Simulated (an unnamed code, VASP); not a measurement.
Timings for Au3Cd: PBE and r²SCAN

The system is a crystal of composition Au3Cd. A run at the r²SCAN level (4 atoms, 9×9×9 k mesh) needed 5.1 min in VASP, with 1 MPI rank on an AMD EPYC 7R13 (Zen 3).

Starting cell: 4 atoms, space group P4/mmm, edges of 4.611, 4.611 and 4.350 Å, angles of 90°, 23.12 Å³ per atom. Relaxation of cell and atoms, computed with the unnamed code. Settings: plane waves to 420 eV with PAW; a 4×4×5 k mesh; no spin polarisation; PBE. Result: relaxed volume 18.59 Å³/atom, no gap.

Another cell: 4 atoms, edges of 4.160, 4.160 and 4.179 Å, angles of 90°, 18.08 Å³ per atom. Single point with forces, stress and field gradients, run with VASP 6.6.1. Settings: plane waves to 440 eV with PAW (Au, Cd); a 9×9×9 k mesh; no spin polarisation. r²SCAN took 5.1 min with 1 MPI rank on an AMD EPYC 7R13 (Zen 3). Result: no gap, pressure 0.1 GPa.

The time of r²SCAN includes a first step with PBE, which took 49 s.

Each step of the r²SCAN run was launched with:
    mpirun -np 1 vasp_std > vasp.out

Times are wall-clock times, each measured once on a shared host, where other jobs can slow it. The results hold for the settings shown, and need not be converged.
